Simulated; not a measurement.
What PBE and CCSD(T) cost for C3H10GaN

C3H10GaN has 15 atoms, and is taken here with a charge of +1 and with spin multiplicity 2. A run at the CCSD(T)/def2-TZVPP level (312 basis functions) finished in 58 s, on one NVIDIA H100 GPU and 1 thread of an AMD EPYC 7R13 (Zen 3). Every run below took under a minute.

Neighbour distances include: Ga–N 1.82 Å, Ga–C 1.97 to 1.98 Å, C–C 1.53 Å, N–H 1.01 Å. The geometry need not be a minimum. Single points, run with an electronic-structure code. Settings: unrestricted. Each run used one NVIDIA H100 GPU and 1 thread of an AMD EPYC 7R13 (Zen 3).

Method   Basis                       Energy (hartree)  Correlation energy (hartree)  Wall time  Notes
PBE      def2-TZVP (232 functions)   −2099.18660       –                             4.8 s
r²SCAN   def2-TZVP (232 functions)   −2099.59887       –                             5.5 s
B3LYP    def2-TZVP (232 functions)   −2099.77191       –                             4.0 s
PBE0     def2-TZVP (232 functions)   −2099.24122       –                             3.4 s
ωB97M-V  def2-TZVP (232 functions)   −2099.48990       –                             11 s
B2PLYP   def2-TZVP (232 functions)   −2099.11234       –                             6.5 s      18 frozen orbitals
MP2      def2-QZVPP (617 functions)  −2097.80278       −0.82085                      13 s       18 frozen orbitals
CCSD(T)  def2-TZVPP (312 functions)  −2097.79518       −0.86205                      58 s       18 frozen orbitals

No ratio to PBE/def2-TZVP is drawn for the higher levels, because of different settings or searches for a lower state.

The CCSD(T)/def2-TZVPP run was launched with:
    dft run in.yaml --threads 1 --pin off --events-out ev --progress --plain --max-ram 16896MiB --backend cuda --devices 0, --max-vram 18GiB

Times are wall-clock times, each measured once on a host shared with other jobs, which makes it rough. Other jobs may have used the GPU too. The program was a development build of December 2026, and later builds may differ in speed. Unless noted, its times include a search for a lower state from other starts. Results belong to these settings; their convergence is not shown here.
